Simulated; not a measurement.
# What LDA and CCSD(T) cost for CH8GaNSi

CH8GaNSi (SMILES [CH3][GaH][NH][SiH3]) has 12 atoms, and is taken here as neutral and with spin multiplicity 1. A run at the CCSD(T)/def2-TZVPP level (264 basis functions) needed 48 s, on 4 threads of an Intel Xeon 6975P-C (Granite Rapids).

Neighbour distances include: Ga–N 1.84 Å, Ga–C 1.96 Å, Si–N 1.72 Å, Ga–H 1.57 Å. Single points, run with an electronic-structure code. Each one ran with 4 threads of an Intel Xeon 6975P-C (Granite Rapids).

| Method | Basis | Energy (hartree) | Correlation energy (hartree) | HOMO–LUMO gap (eV) | Dipole (D) | Wall time | Notes |
| --- | --- | --- | --- | --- | --- | --- | --- |
| LDA | def2-TZVPP (264 functions) | −2307.03711 | – | 4.50 | – | 0.90 s |  |
| BLYP-D4 | def2-TZVPP (264 functions) | −2312.13581 | – | 4.55 | – | 1.4 s |  |
| B97M-V | def2-TZVPP (264 functions) | −2311.65368 | – | 5.03 | – | 4.7 s |  |
| r²SCAN-D4 | def2-TZVPP (264 functions) | −2312.01027 | – | 5.16 | 0.84 | 2.6 s | also forces |
| HSE06-D4 | def2-TZVPP (264 functions) | −2311.60161 | – | 5.90 | – | 2.4 s |  |
| LC-ωPBE | def2-TZVPP (264 functions) | −2311.70939 | – | 11.48 | – | 2.1 s |  |
| PBE0-D4 | def2-TZVPP (264 functions) | −2311.61533 | – | 6.67 | – | 2.0 s |  |
| PBE-QIDH | def2-TZVPP (264 functions) | −2311.17786 | – | – | – | 3.5 s | 16 frozen orbitals |
| MP2 | def2-QZVPP (513 functions) | −2310.34278 | −1.03919 | – | – | 16 s | 16 frozen orbitals |
| RPA@PBE | def2-TZVPP (264 functions) | −2310.45547 | −1.27437 | – | – | 3.7 s | 16 frozen orbitals |
| CCSD(T) | def2-TZVPP (264 functions) | −2310.07466 | −0.82570 | – | – | 48 s | 16 frozen orbitals |

At the same numerical settings on the same kind of machine, PBE-QIDH/def2-TZVPP took about 2.5 times as long as BLYP-D4/def2-TZVPP, RPA@PBE/def2-TZVPP about 2.7 times and CCSD(T)/def2-TZVPP about 34 times. No ratio to BLYP-D4/def2-TZVPP is drawn for r²SCAN-D4/def2-TZVPP or MP2/def2-QZVPP, since the runs differ in settings.

The CCSD(T)/def2-TZVPP run was launched with `dft run in.yaml --threads 4 --pin off --events-out ev --progress --plain --max-ram 10444MiB`.

Each time is the wall time of a single run on a shared host, where other jobs can slow it. The program was a development build of December 2026, and later builds may differ in speed. Unless noted, its times include a search for a lower state from other starts. Results belong to these settings; their convergence is not shown here.
